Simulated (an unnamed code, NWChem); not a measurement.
# How long does ωB97X take for CHBrCl2?

CHBrCl2 has 5 atoms, and is taken here with a charge of +1 and with spin multiplicity 2. A run at the ωB97X/cc-pVTZ level (155 basis functions) needed 97 s in the unnamed code, on 1 thread of an Arm Neoverse V1.

Neighbour distances: C–Br 1.93 Å, C–Cl 1.75 Å, C–H 1.08 Å. Single point, computed with NWChem 7.3.0. Settings: STO-3G (42 functions); unrestricted; CCSD (20 frozen orbitals). Result: energy −3491.57441 hartree, correlation energy −0.10833 hartree.

The geometry is the same as above. Single point, computed with the unnamed code. Settings: cc-pVTZ (155 functions); unrestricted; density fitting. ωB97X took 97 s on 1 thread of an Arm Neoverse V1. Result: energy −3532.96060 hartree.

The ωB97X/cc-pVTZ run was launched with `dft run molecule.yaml --threads 1 --pin off --max-ram 3480MiB --events-out events.jsonl --progress --plain --runs-dir runs`.

Each time is the wall time of a single run on a shared host, where other jobs can slow it. The times of the unnamed code are those of a development build of December 2026. Unless noted, its times include a search for a lower state from other starts. The results hold for the settings shown, and need not be converged.
